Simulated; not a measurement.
# ZnSi47O95 at 3 levels of theory: results, times and hardware

The system is a supercell of composition ZnSi47O95. A run at the HSE06 level (143 atoms, 1×1×1 k mesh) needed 7.4 min, on 8 threads of an Arm Neoverse V2, building on an earlier run. Every run below took under ten minutes.

Cell: 143 atoms, edges of 11.362, 14.372 and 14.189 Å, angles of 90°, 90° and 108.4°, 15.37 Å³ per atom. Single points with forces, computed with an electronic-structure code. Settings: no spin polarisation. Hardware for each run: 8 threads of an Arm Neoverse V2.

| Method | Basis | k mesh | Gap (eV) | Largest force (eV/Å) | Wall time | Notes |
| --- | --- | --- | --- | --- | --- | --- |
| PBE | PAW (an earlier set), 420 eV | 2×2×2 shifted | 2.87 | 0.037 | 4.3 min | started from an earlier run; also populations and analysis of states |
| r²SCAN | PAW (an earlier set), 500 eV | 1×1×1 | 3.44 | 0.509 | 47 s |  |
| HSE06 | PAW (an earlier set), 420 eV | 1×1×1 | 4.66 | 0.657 | 7.4 min | started from an earlier run; also populations and analysis of states |

No ratio to PBE is drawn for r²SCAN or HSE06, since the runs differ in settings.

The HSE06 run was launched with `dft run input.yaml --threads 8 --pin off --max-ram 19783MiB --backend cpu --events-out ev --progress --plain --runs-dir out`.

Each time is the wall time of a single run on a shared host, where other jobs can slow it. The program was a development build of December 2026, and later builds may differ in speed. Gaps lie between the cell's highest filled and lowest empty level on the k mesh. Results belong to these settings; their convergence is not shown here.
